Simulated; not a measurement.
# LiSiH2 at 6 levels of theory: results, times and hardware

LiSiH2 has 4 atoms, and is taken here with a charge of +1 and with spin multiplicity 1. A run at the CCSD(T)/def2-TZVPP level (89 basis functions) finished in 1.1 s, on 2 threads of an Arm Neoverse V1. Every run below took under ten seconds.

Neighbour distances: Li–Si 2.77 Å, Si–H 1.57 Å, Li–H 1.96 Å. Single points, computed with an electronic-structure code. Settings: def2-TZVPP (89 functions). Each run used 2 threads of an Arm Neoverse V1.
- PBE-D4: 0.65 s; energy −297.75273 hartree
- r²SCAN-D4: 1.4 s; energy −297.89208 hartree
- B3LYP-D4: 0.86 s; energy −297.96581 hartree
- PBE0-D4: 0.76 s; energy −297.78499 hartree, HOMO–LUMO gap 4.32 eV
- ωB97M-V: 2.7 s; energy −297.90007 hartree
- CCSD(T) (5 frozen orbitals): 1.1 s; energy −297.46953 hartree, correlation energy −0.17686 hartree

On like hardware and at like settings, ωB97M-V took about 1.9 times as long as r²SCAN-D4, and CCSD(T) about 0.75 times. A ratio under one can come from fewer iterations or a quieter host. No ratio to r²SCAN-D4 is drawn for B3LYP-D4 or PBE0-D4, because of a very short run.

The CCSD(T) run was launched with `dft run in.yaml --threads 2 --pin off --events-out ev --progress --plain --max-ram 4352MiB`.

Times are wall-clock times, each measured once on a host shared with other jobs, which makes it rough. The program was a development build of December 2026, and later builds may differ in speed. Unless noted, its times include a search for a lower state from other starts. Results belong to these settings; their convergence is not shown here.
